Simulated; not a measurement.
# What LDA and CCSD(T) cost for BSiH2SeF

BSiH2SeF (SMILES FB1[SiH2][Se]1) has 6 atoms, and is taken here as neutral and with spin multiplicity 1. A run at the CCSD(T)/def2-TZVPP level (180 basis functions) took 79 s, on 2 threads of an Arm Neoverse V1. Every run below took under five minutes.

Neighbour distances include: Si–Se 2.33 Å, B–Se 1.92 Å, B–Si 1.94 Å, B–F 1.31 Å. Single points, computed with an electronic-structure code. Each one ran with 2 threads of an Arm Neoverse V1.

| Method | Basis | Energy (hartree) | Correlation energy (hartree) | HOMO–LUMO gap (eV) | Dipole (D) | Wall time | Notes |
| --- | --- | --- | --- | --- | --- | --- | --- |
| LDA | def2-TZVPP (180 functions) | −2811.57543 | – | 3.78 | – | 1.4 s |  |
| revPBE-D4 | def2-TZVPP (180 functions) | −2816.78572 | – | 3.88 | – | 2.4 s |  |
| B97M-V | def2-TZVPP (180 functions) | −2816.53543 | – | 4.32 | – | 10 s |  |
| r²SCAN-D4 | def2-TZVPP (180 functions) | −2816.97794 | – | 4.28 | 1.20 | 5.5 s | also forces |
| HSE06-D4 | def2-TZVPP (180 functions) | −2816.52974 | – | 5.05 | – | 3.7 s |  |
| LC-ωPBE | def2-TZVPP (180 functions) | −2816.56322 | – | 10.54 | – | 3.2 s |  |
| PBE0-D4 | def2-TZVPP (180 functions) | −2816.53907 | – | 5.82 | – | 3.4 s |  |
| PBE-QIDH | def2-TZVPP (180 functions) | −2816.11366 | – | – | – | 7.0 s | 16 frozen orbitals |
| MP2 | def2-QZVPP (333 functions) | −2815.32161 | −1.07215 | – | – | 20 s | 16 frozen orbitals |
| RPA@PBE | def2-TZVPP (180 functions) | −2815.28264 | −1.15255 | – | – | 5.5 s | 16 frozen orbitals |
| CCSD(T) | def2-TZVPP (180 functions) | −2814.96852 | −0.78016 | – | – | 79 s | 16 frozen orbitals |

With matching settings and hardware, PBE-QIDH/def2-TZVPP took about 5.2 times as long as LDA/def2-TZVPP, RPA@PBE/def2-TZVPP about 4.1 times and CCSD(T)/def2-TZVPP about 59 times. No ratio to LDA/def2-TZVPP is drawn for r²SCAN-D4/def2-TZVPP or MP2/def2-QZVPP, since the runs differ in settings.

The CCSD(T)/def2-TZVPP run was launched with `dft run in.yaml --threads 2 --pin off --events-out ev --progress --plain --max-ram 4352MiB`.

Each time is the wall time of a single run on a shared host, where other jobs can slow it. The times of the program are those of a development build of December 2026. Unless noted, its times include a search for a lower state from other starts. The results hold for the settings shown, and need not be converged.
